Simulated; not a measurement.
# BiSe at 4 levels of theory: results, times and hardware

The system is a crystal of composition BiSe. A run at the PBE0-D4 level (4 atoms, 4×4×2 k mesh) needed 66 s, on 4 threads of an Arm Neoverse V2. Every run below took under five minutes.

Cell: 4 atoms, space group C2/m, edges of 4.209, 4.209 and 11.737 Å, angles of 93.8°, 93.8° and 89.1°, 51.75 Å³ per atom. Single points with forces, stress and populations, run with an electronic-structure code. Settings: plane waves to 420 eV with PAW; a 4×4×2 k mesh; no spin polarisation. Each run used 4 threads of an Arm Neoverse V2.
- PBE (also fields on a grid): 2.2 s; no gap, pressure 0.0 GPa, largest force 0.191 eV/Å
- HF (also DOS): 2.1 min; no gap, pressure 0.9 GPa, largest force 1.147 eV/Å
- PBE0-D4 (also DOS and fields on a grid): 66 s; no gap, pressure −1.9 GPa, largest force 0.368 eV/Å

No ratio to PBE is drawn for PBE0-D4, since the runs differ in settings.

Starting cell: 4 atoms, space group C2/m, edges of 4.236, 4.236 and 11.437 Å, angles of 86.4°, 86.4° and 87.2°, 51.06 Å³ per atom. Relaxation of cell and atoms, computed with an electronic-structure code. Further output: DOS, Bader charges, populations and fields on a grid. Settings: plane waves to 500 eV with PAW; a 6×6×3 k mesh; no spin polarisation; started from an earlier run. r²SCAN took 4.2 min on 2 threads of an Arm Neoverse V1. Result: relaxed volume 49.21 Å³/atom, no gap.

The PBE0-D4 run was launched with `dft run input.yaml --threads 4 --pin off --max-ram 8192MiB --backend cpu --events-out ev --progress --plain --runs-dir out`.

Times are wall-clock times, each measured once on a shared host, where other jobs can slow it. The program was a development build of December 2026, and later builds may differ in speed. The results hold for the settings shown, and need not be converged.
